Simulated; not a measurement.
LiSb3P2O10: results and run times by method

The system is a periodic cell of composition LiSb3P2O10. A run at the r²SCAN level (16 atoms, 4×4×4 k mesh) finished in 2.9 min, on 1 thread of an Arm Neoverse V2.

Cell: 16 atoms, space group P1, edges of 5.297, 6.707 and 6.995 Å, angles of 67.9°, 70.2° and 85.4°, 13.52 Å³ per atom. Single points with forces, stress, populations and field gradients, computed with an electronic-structure code. Settings: a 4×4×4 k mesh; no spin polarisation. Hardware for each run: 1 thread of an Arm Neoverse V2.

Method  Basis        Gap (eV)  Pressure (GPa)  Largest force (eV/Å)  Wall time  Notes
PBE     PAW, 550 eV  2.89      0.7             0.264                 2.1 min
r²SCAN  PAW, 500 eV  3.30      −4.5            0.714                 2.9 min    also fields on a grid

No cost ratio is given, since the runs differ in settings.

The r²SCAN run was launched with:
    dft run input.yaml --threads 1 --pin off --max-ram 2560MiB --backend cpu --events-out ev --progress --plain --runs-dir out

Times are wall-clock times, each measured once on a shared host, where other jobs can slow it. The times of the program are those of a development build of December 2026. Gaps are read on the k mesh, which can miss the band edges. The results hold for the settings shown, and need not be converged.
